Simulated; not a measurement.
# BH3SClF at 2 levels of theory: results, times and hardware

BH3SClF has 7 atoms, and is taken here as neutral and with spin multiplicity 1. A geometry optimisation at the BHLYP-D4/def2-SVP level (79 basis functions) finished in 2.5 min, on 1 thread of an Arm Neoverse V1. Every run below took under five minutes.

Neighbour distances at the start: B–Cl 1.75 Å, B–F 1.30 Å, S–H 1.34 to 1.37 Å, B–H 1.19 Å. No bond of normal length joins BHClF and H2S, which come within 1.87 Å. Geometry optimisation, computed with an electronic-structure code. Settings: def2-SVP (79 functions). BHLYP-D4 took 2.5 min on 1 thread of an Arm Neoverse V1. Result: energy −984.56616 hartree, dipole 1.22 D.

Neighbour distances at the start: B–Cl 1.76 Å, B–F 1.31 Å, S–H 1.35 to 1.38 Å, B–H 1.19 Å. No bond of normal length joins BHClF and H2S, which come within 1.87 Å. Geometry optimisation, computed with an electronic-structure code. Settings: def2-SVP (79 functions). r²SCAN took 37 s on 2 threads of an Intel Xeon 6975P-C (Granite Rapids). Result: energy −984.49580 hartree, dipole 1.80 D.

The BHLYP-D4 run was launched with `dft run input.yaml --threads 1 --pin off --max-ram 2048MiB --backend cpu --events-out ev --progress --plain --runs-dir out`.

Each time is the wall time of a single run on a host shared with other jobs, which makes it rough. The times of the program are those of a development build of December 2026. Unless noted, its times include a search for a lower state from other starts. The results hold for the settings shown, and need not be converged.
